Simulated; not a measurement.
# How long does r²SCAN take for C2H2GaSn?

C2H2GaSn has 6 atoms, and is taken here with a charge of +1 and with spin multiplicity 1. A run at the r²SCAN-D4/def2-SVP level (96 basis functions) took 3.9 s, on 1 thread of an Arm Neoverse V1. Every run below took under ten seconds.

Neighbour distances: Sn–C 2.17 Å, Ga–C 2.31 Å, C–C 1.36 Å, C–H 1.10 to 1.14 Å. Single points, computed with an electronic-structure code. Hardware for each run: 1 thread of an Arm Neoverse V1.

| Method | Basis | Energy (hartree) | Wall time | Notes |
| --- | --- | --- | --- | --- |
| r²SCAN-D4 | def2-SVP (96 functions) | −2215.94806 | 3.9 s | no search from other starts; core potential |
| HF | STO-3G (57 functions) | −7939.82471 | 7.5 s |  |

No cost ratio is given, since the runs differ in settings.

The r²SCAN-D4/def2-SVP run was launched with `dft run input.yaml --threads 1 --pin off --max-ram 2610MiB --events-out events.jsonl --progress --plain --runs-dir runs`.

Each time is the wall time of a single run on a host shared with other jobs, which makes it rough. The program was a development build of December 2026, and later builds may differ in speed. Unless noted, its times include a search for a lower state from other starts. The results hold for the settings shown, and need not be converged.
